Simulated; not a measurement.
# How long does r²SCAN take for In4S3?

The system is a crystal of composition In4S3. A run at the r²SCAN level (7 atoms, 12×12×4 k mesh) finished in 37 s, on 1 thread of an Intel Xeon 6975P-C (Granite Rapids). Every run below took under a minute.

Cell: 7 atoms, space group P-3m1, edges of 3.926, 3.926 and 16.350 Å, angles of 90°, 90° and 120°, 31.18 Å³ per atom. Single points with forces and stress, computed with an electronic-structure code. Settings: no spin polarisation. Each one ran with 1 thread of an Intel Xeon 6975P-C (Granite Rapids).
- PBE (plane waves to 420 eV with PAW; 6×6×2 mesh): 4.1 s; gap 0.23 eV, pressure 0.1 GPa, largest force 0.005 eV/Å
- r²SCAN (plane waves to 500 eV with PAW; 12×12×4 mesh): 37 s; gap 0.48 eV, pressure −1.3 GPa, largest force 0.212 eV/Å

No ratio is drawn from the two times, since the runs differ in settings.

The r²SCAN run was launched with `dft run input.yaml --threads 1 --pin off --max-ram 2560MiB --backend cpu --events-out ev --progress --plain --runs-dir out`.

Each time is the wall time of a single run on a host shared with other jobs, which makes it rough. The times of the program are those of a development build of December 2026. Gaps are read on the k mesh, which can miss the band edges. Results belong to these settings; their convergence is not shown here.
